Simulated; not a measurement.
# Timings for SrCa2Sc6O12: PBE and r²SCAN

The system is a periodic cell of composition SrCa2Sc6O12. A run at the r²SCAN level (21 atoms, 3×3×7 k mesh) needed 93 s, on 1 thread of an Arm Neoverse V2. Every run below took under five minutes.

Cell: 21 atoms, space group P-3, edges of 9.709, 9.709 and 3.192 Å, angles of 90°, 90° and 120°, 12.41 Å³ per atom. Single points with forces, stress, populations and field gradients, run with an electronic-structure code. Settings: a 3×3×7 k mesh; no spin polarisation. Hardware for each run: 1 thread of an Arm Neoverse V2.

| Method | Basis | Gap (eV) | Pressure (GPa) | Largest force (eV/Å) | Wall time | Notes |
| --- | --- | --- | --- | --- | --- | --- |
| PBE | PAW, 420 eV | 2.90 | −0.7 | 0.064 | 55 s | also fields on a grid |
| r²SCAN | PAW, 500 eV | 3.42 | −3.9 | 0.129 | 93 s |  |

No ratio is drawn from the two times, since the runs differ in settings.

The r²SCAN run was launched with `dft run input.yaml --threads 1 --pin off --max-ram 2560MiB --backend cpu --events-out ev --progress --plain --runs-dir out`.

Times are wall-clock times, each measured once on a host shared with other jobs, which makes it rough. The program was a development build of December 2026, and later builds may differ in speed. Gaps are read on the k mesh, which can miss the band edges. Results belong to these settings; their convergence is not shown here.
